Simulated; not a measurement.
# What PBE and PBE0 cost for C8H18F2N2W

C8H18F2N2W has 31 atoms, and is taken here with a charge of −1 and with spin multiplicity 2. A run at the PBE0-D4/def2-SVP level (290 basis functions) needed 36 s, on 4 threads of an Arm Neoverse V1. Every run below took under a minute.

Neighbour distances include: W–F 1.90 Å, W–N 1.76 Å, C–N 1.45 Å, C–C 1.54 Å. Single points, computed with an electronic-structure code. Settings: def2-SVP (290 functions); unrestricted; no search from other starts; core potential. Each one ran with 4 threads of an Arm Neoverse V1.

| Method | Energy (hartree) | Wall time | Notes |
| --- | --- | --- | --- |
| PBE-D4 | −691.00270 | 22 s | started from an earlier run |
| r²SCAN-D4 | −691.38565 | 39 s | started from an earlier run |
| PBE0-D4 | −690.99441 | 36 s |  |

No ratio to PBE-D4 is drawn for r²SCAN-D4 or PBE0-D4, because of different settings or a start from an earlier run. The highest filled level lies above zero in at least one run, where the extra charge is then held only by the finite basis.

The PBE0-D4 run was launched with `dft run in.yaml --threads 4 --pin off --events-out ev --progress --plain --max-ram 6963MiB`.

Times are wall-clock times, each measured once on a host shared with other jobs, which makes it rough. The times of the program are those of a development build of December 2026. The results hold for the settings shown, and need not be converged.
